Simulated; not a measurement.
# The cost of calculations on C3H5I

C3H5I (SMILES C=CCI) has 9 atoms, and is taken here as neutral and with spin multiplicity 3, which need not be its ground state. A run at the CCSD(T)/def2-SVP level (93 basis functions) finished in 3.3 min, on 1 thread of an Arm Neoverse V1. Every run below took under five minutes.

Neighbour distances: C–I 2.14 Å, C–C 1.32 to 1.49 Å, C–H 1.08 to 1.09 Å. Single points, run with an electronic-structure code. Settings: def2-SVP (93 functions); unrestricted; core potential. Each one ran with 1 thread of an Arm Neoverse V1.

| Method | Energy (hartree) | Correlation energy (hartree) | Wall time | Notes |
| --- | --- | --- | --- | --- |
| PBE | −414.56726 | – | 32 s |  |
| revPBE | −414.75161 | – | 33 s |  |
| r²SCAN | −414.79130 | – | 66 s |  |
| HF | −412.91918 | – | 14 s |  |
| HSE06 | −414.60725 | – | 20 s |  |
| PBE0 | −414.61017 | – | 45 s |  |
| ωB97M-V | −414.65066 | – | 3.0 min |  |
| PBE-QIDH | −414.27569 | – | 46 s | 7 frozen orbitals |
| MP2 | −413.40375 | −0.48457 | 19 s | 7 frozen orbitals |
| RPA@PBE | −413.71028 | −0.86856 | 60 s | 7 frozen orbitals |
| CCSD(T) | −413.46772 | −0.54854 | 3.3 min | 7 frozen orbitals |

No ratio to PBE is drawn for the higher levels, because of different settings or searches for a lower state. MP2 gives 88 % of the correlation energy of CCSD(T).

The CCSD(T) run was launched with `dft run job.yaml --threads 1 --pin off --max-ram 3480MiB --events-out events.jsonl --progress --plain --runs-dir runs`.

Times are wall-clock times, each measured once on a host shared with other jobs, which makes it rough. The times of the program are those of a development build of December 2026. Unless noted, its times include a search for a lower state from other starts. The results hold for the settings shown, and need not be converged.
